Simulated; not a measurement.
C7H21N3Sn: results and run times by method

C7H21N3Sn has 32 atoms, and is taken here with a charge of +1 and with spin multiplicity 2. A run at the PBE0-D4/def2-SVP level (271 basis functions) needed 23 s, on 4 threads of an Arm Neoverse V2. Every run below took under a minute.

Neighbour distances include: Sn–N 2.04 to 2.06 Å, Sn–C 2.16 Å, C–N 1.45 to 1.46 Å, C–C 1.53 Å. Single points, run with an electronic-structure code. Settings: def2-SVP (271 functions); unrestricted; no search from other starts; core potential. Each run used 4 threads of an Arm Neoverse V2.

Method   Energy (hartree)  Wall time  Notes
LDA      −653.00436        5.5 s      started from an earlier run
PBE-D4   −656.77285        11 s       started from an earlier run
PBE0-D4  −656.83194        23 s

No ratio to PBE-D4 is drawn for PBE0-D4, since the runs differ in settings.

The PBE0-D4 run was launched with:
    dft run in.yaml --threads 4 --pin off --events-out ev --progress --plain --max-ram 6963MiB

Each time is the wall time of a single run on a host shared with other jobs, which makes it rough. The times of the program are those of a development build of December 2026. The results hold for the settings shown, and need not be converged.
